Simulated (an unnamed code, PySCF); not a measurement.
Timings for HSO2: PBE, CCSD(T) and more

HSO2 (SMILES O=S=[OH+]) has 4 atoms, and is taken here with a charge of +1 and with spin multiplicity 1. A run at the CCSD(T)/def2-QZVPP level (207 basis functions) needed 13 s in the unnamed code, on 2 threads of an Intel Xeon 6975P-C (Granite Rapids).

Neighbour distances: S–O 1.41 to 1.52 Å, O–H 0.98 Å. Single points, run with the unnamed code. Each run used 2 threads of an Intel Xeon 6975P-C (Granite Rapids).

Method     Basis                       Energy (hartree)  Correlation energy (hartree)  Wall time  Notes
LDA        def2-TZVPP                  −546.54287        –                             0.27 s
PBE-D4     def2-TZVPP                  −548.65661        –                             0.40 s
r²SCAN-D4  def2-TZVPP                  −548.86934        –                             0.69 s
B3LYP-D4   def2-TZVPP                  −548.98021        –                             0.53 s
PBE0-D4    def2-SVP (51 functions)     −548.30841        –                             0.24 s
ωB97M-V    def2-TZVPP                  −548.90760        –                             1.4 s
B2PLYP     def2-TZVPP                  −548.74949        –                             0.87 s     7 frozen orbitals
CCSD(T)    def2-TZVPP                  −548.24105        −0.67754                      2.5 s      7 frozen orbitals
CCSD(T)    def2-QZVPP (207 functions)  −548.30991        −0.72634                      13 s       7 frozen orbitals

With matching settings and hardware, CCSD(T)/def2-TZVPP took about 1.8 times as long as ωB97M-V/def2-TZVPP. No ratio to ωB97M-V/def2-TZVPP is drawn for B2PLYP/def2-TZVPP or CCSD(T)/def2-QZVPP, because of different settings or a very short run.

Another geometry was used too. Neighbour distances: S–O 1.43 to 1.55 Å, O–H 0.99 Å. Single points, computed with PySCF 2.14.0 (with in-house routines).

Method        Basis                         Energy (hartree)  Correlation energy (hartree)  HOMO–LUMO gap (eV)  Hardware                   Notes
HF            ma-def2-TZVP (117 functions)  −547.55665        –                             14.38               1 thread, Arm Neoverse V1  density fitting
ωB97X-D3(BJ)  def2-TZVP (105 functions)     −548.98227        –                             11.18               1 thread, Arm Neoverse V2  density fitting
MP2           ma-def2-TZVP (117 functions)  −548.20262        −0.64575                      –                   1 thread, Arm Neoverse V1  7 frozen orbitals
CCSD(T)       ma-def2-TZVP (117 functions)  −548.23574        −0.67886                      –                   1 thread, Arm Neoverse V1  7 frozen orbitals

No ratio to HF/ma-def2-TZVP is drawn for ωB97X-D3(BJ)/def2-TZVP, MP2/ma-def2-TZVP or CCSD(T)/ma-def2-TZVP, since the runs differ in hardware or settings. MP2/ma-def2-TZVP gives 95 % of the correlation energy of CCSD(T)/ma-def2-TZVP.

The CCSD(T)/def2-QZVPP run was launched with:
    dft run input.yaml --threads 2 --pin off --max-ram 5120MiB --backend cpu --events-out ev --progress --plain --runs-dir out

Times are wall-clock times, each measured once on a shared host, where other jobs can slow it. The times of the unnamed code are those of a development build of December 2026. Unless noted, its times include a search for a lower state from other starts. Results belong to these settings; their convergence is not shown here.
